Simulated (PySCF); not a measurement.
# Timings for C4H8BP: PBE, B3LYP and more

C4H8BP (SMILES C#CC=C[BH2-][PH3+]) has 14 atoms, and is taken here as neutral and with spin multiplicity 1. An NMR calculation at the B3LYP/pcSseg-1 level (149 basis functions) finished in 22 s in PySCF, on 1 thread of an Arm Neoverse V1. Every run below took under a minute.

Neighbour distances include: B–P 1.94 Å, C–C 1.22 to 1.42 Å, B–C 1.60 Å, P–H 1.41 to 1.42 Å. NMR calculations, run with PySCF 2.14.0 (with in-house routines). Settings: pcSseg-1 (149 functions); density fitting. Each run used 1 thread of an Arm Neoverse V1.
- BP86: 30 s; mean C shielding 63.5 ppm, mean H shielding 27.01 ppm, HOMO–LUMO gap 3.85 eV
- PBE: 30 s; mean C shielding 63.6 ppm, mean H shielding 26.94 ppm, HOMO–LUMO gap 3.85 eV
- B3LYP: 22 s; mean C shielding 62.5 ppm, mean H shielding 27.25 ppm, HOMO–LUMO gap 5.34 eV
- PBE0: 20 s; mean C shielding 66.9 ppm, mean H shielding 27.06 ppm, HOMO–LUMO gap 5.74 eV
- ωB97X-D: 24 s; mean C shielding 67.2 ppm, mean H shielding 27.25 ppm, HOMO–LUMO gap 9.23 eV

With matching settings and hardware, PBE0 took about 0.66 times as long as PBE. A ratio under one can come from fewer iterations or a quieter host.

Times are wall-clock times, each measured once on a shared host, where other jobs can slow it. The results hold for the settings shown, and need not be converged.
